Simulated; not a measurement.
# What PBE and PBE0 cost for C4H2Te

C4H2Te has 7 atoms, and is taken here as neutral and with spin multiplicity 3, which need not be its ground state. A run at the PBE0-D4/def2-TZVP level (186 basis functions) needed 9.0 s, on 2 threads of an Arm Neoverse V2.

Neighbour distances: C–Te 2.05 Å, C–C 1.23 Å, C–H 1.08 Å. Single points, computed with an electronic-structure code. Settings: def2-TZVP (186 functions); unrestricted; no search from other starts; core potential. Each one ran with 2 threads of an Arm Neoverse V2.
- PBE-D4 (started from an earlier run): 4.1 s; energy −421.23742 hartree
- r²SCAN-D4 (started from an earlier run): 11 s; energy −421.44462 hartree
- PBE0-D4: 9.0 s; energy −421.24853 hartree

No ratio to PBE-D4 is drawn for r²SCAN-D4 or PBE0-D4, because of different settings or a start from an earlier run.

The PBE0-D4 run was launched with `dft run in.yaml --threads 2 --pin off --events-out ev --progress --plain --max-ram 4352MiB`.

Times are wall-clock times, each measured once on a shared host, where other jobs can slow it. The times of the program are those of a development build of December 2026. The results hold for the settings shown, and need not be converged.
